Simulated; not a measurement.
# How long does B2PLYP take for C6H16CoN6S2?

C6H16CoN6S2 has 31 atoms, and is taken here with a charge of +1 and with spin multiplicity 3, which need not be its ground state. A run at the B2PLYP/def2-TZVP level (587 basis functions) finished in 8.5 s, on one NVIDIA H100 GPU and 2 threads of an AMD EPYC 7R13 (Zen 3), building on an earlier run. Every run below took under a minute.

Neighbour distances include: Co–N 1.95 to 2.21 Å, C–S 1.60 Å, C–N 1.21 to 1.48 Å, C–C 1.52 Å. Single points, run with an electronic-structure code. Settings: def2-TZVP (587 functions); unrestricted; no search from other starts; density fitting; started from an earlier run. Hardware for each run: one NVIDIA H100 GPU and 2 threads of an AMD EPYC 7R13 (Zen 3).

| Method | Energy (hartree) | Wall time | Notes |
| --- | --- | --- | --- |
| PBE-D4 | −2744.87051 | 4.6 s |  |
| r²SCAN-D4 | −2745.72661 | 7.0 s |  |
| HSE06-D4 | −2744.86989 | 7.5 s |  |
| PBE0-D4 | −2744.92132 | 8.0 s |  |
| ωB97M-V | −2745.71209 | 13 s |  |
| B2PLYP | −2745.11632 | 8.5 s | 27 frozen orbitals |

No ratio to PBE-D4 is drawn for the higher levels, because of a start from an earlier run.

The B2PLYP run was launched with `dft run in.yaml --threads 2 --pin off --events-out ev --progress --plain --max-ram 31744MiB --backend cuda --devices 0, --max-vram 18GiB`.

Times are wall-clock times, each measured once on a host shared with other jobs, which makes it rough. Other jobs may have used the GPU too. The program was a development build of December 2026, and later builds may differ in speed. Results belong to these settings; their convergence is not shown here.
